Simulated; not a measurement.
Cd2F2 at 10 levels of theory: results, times and hardware

Cd2F2 has 4 atoms, and is taken here with a charge of +1 and with spin multiplicity 4, which need not be its ground state. A run at the CCSD(T)/def2-SVP level (90 basis functions) took 49 s, on 4 threads of an Arm Neoverse V1, building on an earlier run. Every run below took under a minute.

Neighbour distances: Cd–F 2.36 Å. Single points, computed with an electronic-structure code. Settings: unrestricted; no search from other starts. Each run used 4 threads of an Arm Neoverse V1.

Method     Basis                      Energy (hartree)  Correlation energy (hartree)  Wall time  Notes
PBE-D4     def2-TZVP (142 functions)  −534.78584        –                             2.1 s      core potential; started from an earlier run
B97M-V     def2-TZVP (142 functions)  −534.87903        –                             8.5 s      core potential; started from an earlier run
r²SCAN-D4  def2-TZVP (142 functions)  −534.99988        –                             5.5 s      core potential; started from an earlier run
HF         STO-3G (64 functions)      −11019.06486      –                             1.6 s
B3LYP-D4   def2-TZVP (142 functions)  −535.07890        –                             2.9 s      core potential; started from an earlier run
PBE0-D4    def2-TZVP (142 functions)  −534.75724        –                             3.0 s      core potential; started from an earlier run
ωB97M-V    def2-TZVP (142 functions)  −534.77782        –                             11 s       core potential; started from an earlier run
MP2        def2-TZVP (142 functions)  −533.82339        −1.41503                      2.7 s      2 frozen orbitals; core potential; started from an earlier run
RPA@PBE    def2-TZVP (142 functions)  −534.33401        −2.00548                      4.6 s      2 frozen orbitals; core potential; started from an earlier run
CCSD(T)    def2-SVP (90 functions)    −533.13152        −1.04432                      49 s       2 frozen orbitals; core potential; started from an earlier run

No ratio to PBE-D4/def2-TZVP is drawn for the higher levels, because of different settings or a start from an earlier run.

The CCSD(T)/def2-SVP run was launched with:
    dft run in.yaml --threads 4 --pin off --events-out ev --progress --plain --max-ram 3916MiB

Times are wall-clock times, each measured once on a host shared with other jobs, which makes it rough. The times of the program are those of a development build of December 2026. The results hold for the settings shown, and need not be converged.
